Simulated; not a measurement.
# Timings for C14H30O4: PBE, RPA@PBE and more

C14H30O4 (SMILES CCC(CC(CC(CC(C)OC)OC)OC)OC) has 48 atoms, and is taken here as neutral and with spin multiplicity 1. A run at the RPA@PBE/def2-SVP level (402 basis functions) took 6.5 s, on one NVIDIA H100 GPU and 2 threads of an AMD EPYC 7R13 (Zen 3), building on an earlier run. Every run below took under ten seconds.

Neighbour distances: C–O 1.40 to 1.43 Å, C–C 1.53 to 1.54 Å, C–H 1.11 to 1.12 Å. Single points, computed with an electronic-structure code. Each one ran with one NVIDIA H100 GPU and 2 threads of an AMD EPYC 7R13 (Zen 3).

| Method | Basis | Energy (hartree) | Correlation energy (hartree) | HOMO–LUMO gap (eV) | Dipole (D) | Wall time | Notes |
| --- | --- | --- | --- | --- | --- | --- | --- |
| PBE-D4 | def2-TZVP (738 functions) | −851.66766 | – | 5.22 | – | 4.6 s | no search from other starts; density fitting; started from an earlier run |
| r²SCAN-D4 | def2-TZVP (738 functions) | −852.23749 | – | 6.02 | 2.60 | 8.6 s | no search from other starts; density fitting; started from an earlier run; also forces |
| HF | def2-TZVP (738 functions) | −847.31289 | – | – | 3.07 | 3.8 s | density fitting; also forces |
| CAM-B3LYP-D4 | def2-TZVP (738 functions) | −852.33945 | – | 9.73 | – | 4.9 s | no search from other starts; density fitting; started from an earlier run |
| PBE0-D4 | def2-TZVP (738 functions) | −851.75426 | – | 7.52 | – | 3.9 s | no search from other starts; density fitting; started from an earlier run |
| r²SCAN0-D4 | def2-TZVP (738 functions) | −852.14699 | – | 8.06 | – | 4.8 s | no search from other starts; density fitting; started from an earlier run |
| MP2 | def2-SVP (402 functions) | −849.11956 | −2.74553 | – | – | 3.6 s | 18 frozen orbitals; no search from other starts; started from an earlier run |
| RPA@PBE | def2-SVP (402 functions) | −850.67784 | −4.45393 | – | – | 6.5 s | 18 frozen orbitals; no search from other starts; started from an earlier run |

No ratio to PBE-D4/def2-TZVP is drawn for the higher levels, because of different settings or a start from an earlier run.

The RPA@PBE/def2-SVP run was launched with `dft run in.yaml --threads 2 --pin off --events-out ev --progress --plain --max-ram 22528MiB --backend cuda --devices 0, --max-vram 18GiB`.

Times are wall-clock times, each measured once on a shared host, where other jobs can slow it. Other jobs may have used the GPU too. The program was a development build of December 2026, and later builds may differ in speed. Unless noted, its times include a search for a lower state from other starts. Results belong to these settings; their convergence is not shown here.
